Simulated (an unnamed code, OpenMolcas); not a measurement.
# Timings for C2HFTe: BLYP, CCSD(T) and more

C2HFTe (SMILES FC#C[TeH]) has 5 atoms, and is taken here as neutral and with spin multiplicity 1. A run at the CCSD(T)/def2-TZVPP level (157 basis functions) needed 59 s in the unnamed code, on 2 threads of an Arm Neoverse V1.

Neighbour distances: C–Te 2.02 Å, C–F 1.27 Å, C–C 1.20 Å, Te–H 1.66 Å. Single points, run with the unnamed code. Settings: core potential. Each run used 2 threads of an Arm Neoverse V1.

| Method | Basis | Energy (hartree) | Correlation energy (hartree) | HOMO–LUMO gap (eV) | Dipole (D) | Wall time | Notes |
| --- | --- | --- | --- | --- | --- | --- | --- |
| BLYP-D4 | def2-TZVPP (157 functions) | −444.56852 | – | 3.41 | – | 1.7 s |  |
| revPBE-D4 | def2-TZVPP (157 functions) | −444.64359 | – | 3.50 | – | 1.6 s |  |
| B97M-V | def2-TZVPP (157 functions) | −444.59302 | – | 3.88 | – | 7.0 s |  |
| r²SCAN-D4 | def2-TZVPP (157 functions) | −444.65387 | – | 3.89 | 0.66 | 4.2 s | also forces |
| HSE06-D4 | def2-TZVPP (157 functions) | −444.45147 | – | 4.61 | – | 2.6 s |  |
| PBE0-D4 | def2-TZVPP (157 functions) | −444.46142 | – | 5.38 | – | 2.2 s |  |
| r²SCAN0-D4 | def2-TZVPP (157 functions) | −444.59923 | – | 5.63 | – | 4.2 s |  |
| PBE-QIDH | def2-TZVPP (157 functions) | −444.26649 | – | – | – | 4.5 s | 7 frozen orbitals |
| MP2 | def2-QZVPP (283 functions) | −443.93241 | −1.20706 | – | – | 11 s | 7 frozen orbitals |
| RPA@PBE | def2-TZVPP (157 functions) | −444.08609 | −1.41801 | – | – | 4.4 s | 7 frozen orbitals |
| CCSD(T) | def2-TZVPP (157 functions) | −443.74005 | −1.02407 | – | – | 59 s | 7 frozen orbitals |

At the same numerical settings on the same kind of machine, PBE-QIDH/def2-TZVPP took about 2.7 times as long as BLYP-D4/def2-TZVPP, RPA@PBE/def2-TZVPP about 2.6 times and CCSD(T)/def2-TZVPP about 34 times. No ratio to BLYP-D4/def2-TZVPP is drawn for r²SCAN-D4/def2-TZVPP or MP2/def2-QZVPP, since the runs differ in settings.

Another geometry was used too. Neighbour distances: C–Te 2.04 Å, C–F 1.29 Å, C–C 1.20 Å, Te–H 1.64 Å. Single points, run with OpenMolcas 26.06. Each one ran with 1 thread of an AMD EPYC 7R43 (Zen 3).

| Method | Basis | Energy (hartree) | Correlation energy (hartree) | HOMO–LUMO gap (eV) | Dipole (D) | Notes |
| --- | --- | --- | --- | --- | --- | --- |
| TPSS | def2-SVPD (106 functions) | −444.34801 | – | 3.52 | 1.01 | core potential; also forces |
| B3LYP | def2-SVPD (106 functions) | −444.51416 | – | 4.79 | 1.17 | core potential; also forces |
| MP2 | 3-21G (60 functions) | −6757.73156 | −0.34424 | – | – | 21 frozen orbitals |

The CCSD(T)/def2-TZVPP run was launched with `dft run in.yaml --threads 2 --pin off --events-out ev --progress --plain --max-ram 4352MiB`.

Times are wall-clock times, each measured once on a shared host, where other jobs can slow it. The times of the unnamed code are those of a development build of December 2026. Unless noted, its times include a search for a lower state from other starts. The results hold for the settings shown, and need not be converged.
